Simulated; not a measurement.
# VO2F at 3 levels of theory: results, times and hardware

The system is a periodic cell of composition VO2F. A run at the r²SCAN level (16 atoms, 6×5×3 k mesh) needed 1.8 min, on 1 thread of an AMD EPYC 9R14 (Zen 4).

Cell: 16 atoms, space group P1, edges of 5.162, 5.240 and 9.094 Å, angles of 75.9°, 75.5° and 61.4°, 12.93 Å³ per atom. Single points with forces, stress, populations and field gradients, run with an electronic-structure code. Settings: a 6×5×3 k mesh; no spin polarisation. Each run used 1 thread of an AMD EPYC 9R14 (Zen 4).
- PBE (plane waves to 420 eV with PAW): 56 s; gap 1.26 eV, pressure −4.7 GPa, largest force 1.356 eV/Å
- PBEsol (plane waves to 420 eV with PAW): 62 s; gap 1.24 eV, pressure −9.3 GPa, largest force 1.558 eV/Å
- r²SCAN (plane waves to 500 eV with PAW): 1.8 min; gap 1.48 eV, pressure −9.9 GPa, largest force 1.877 eV/Å

No ratio to PBE is drawn for r²SCAN, since the runs differ in settings. The forces show that the atoms are well away from equilibrium.

The r²SCAN run was launched with `dft run input.yaml --threads 1 --pin off --max-ram 3072MiB --backend cpu --events-out ev --progress --plain --runs-dir out`.

Each time is the wall time of a single run on a host shared with other jobs, which makes it rough. The times of the program are those of a development build of December 2026. Gaps are read on the k mesh, which can miss the band edges. Results belong to these settings; their convergence is not shown here.
